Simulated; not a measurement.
# How long does CCSD(T) take for B4H6?

B4H6 (SMILES BBBB) has 10 atoms, and is taken here as neutral and with spin multiplicity 1. A run at the CCSD(T)/def2-TZVPP level (208 basis functions) finished in 57 s, on 2 threads of an Arm Neoverse V2. Every run below took under a minute.

Neighbour distances: B–B 1.62 to 1.63 Å, B–H 1.20 to 1.21 Å. Single points, computed with an electronic-structure code. Settings: def2-TZVPP (208 functions). Hardware for each run: 2 threads of an Arm Neoverse V2.

| Method | Energy (hartree) | Correlation energy (hartree) | HOMO–LUMO gap (eV) | Wall time | Notes |
| --- | --- | --- | --- | --- | --- |
| PBE-D4 | −102.73764 | – | – | 2.1 s |  |
| r²SCAN-D4 | −102.84706 | – | – | 3.7 s |  |
| B3LYP-D4 | −102.96235 | – | – | 2.6 s |  |
| PBE0-D4 | −102.77038 | – | 6.18 | 2.6 s |  |
| ωB97M-V | −102.84817 | – | – | 8.5 s |  |
| CCSD(T) | −102.62722 | −0.46624 | – | 57 s | 4 frozen orbitals |

At the same numerical settings on the same kind of machine, r²SCAN-D4 took about 1.8 times as long as PBE-D4, ωB97M-V about 4.1 times and CCSD(T) about 28 times.

The CCSD(T) run was launched with `dft run in.yaml --threads 2 --pin off --events-out ev --progress --plain --max-ram 4352MiB`.

Each time is the wall time of a single run on a shared host, where other jobs can slow it. The times of the program are those of a development build of December 2026. Unless noted, its times include a search for a lower state from other starts. The results hold for the settings shown, and need not be converged.
